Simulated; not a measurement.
# Ti6PtN8: results and run times by method

The system is a supercell of composition Ti6PtN8. A run at the r²SCAN level (15 atoms, 4×4×4 k mesh) finished in 27 s, on 4 threads of an Intel Xeon Platinum 8375C (Ice Lake). Every run below took under a minute.

Cell: 15 atoms, edges of 6.006 Å, angles of 60°, 10.21 Å³ per atom. Single points with forces, computed with an electronic-structure code. Settings: a 4×4×4 k mesh; no spin polarisation. Hardware for each run: 4 threads of an Intel Xeon Platinum 8375C (Ice Lake).

| Method | Basis | Gap (eV) | Largest force (eV/Å) | Wall time |
| --- | --- | --- | --- | --- |
| LDA | PAW (an earlier set), 420 eV | none | 0.388 | 11 s |
| PBEsol | PAW (an earlier set), 420 eV | none | 0.156 | 11 s |
| r²SCAN | PAW (an earlier set), 500 eV | none | 0.219 | 27 s |

No ratio to LDA is drawn for r²SCAN, since the runs differ in settings.

The r²SCAN run was launched with `dft run input.yaml --threads 4 --pin off --max-ram 9420MiB --backend cpu --events-out ev --progress --plain --runs-dir out`.

Times are wall-clock times, each measured once on a shared host, where other jobs can slow it. The program was a development build of December 2026, and later builds may differ in speed. Results belong to these settings; their convergence is not shown here.
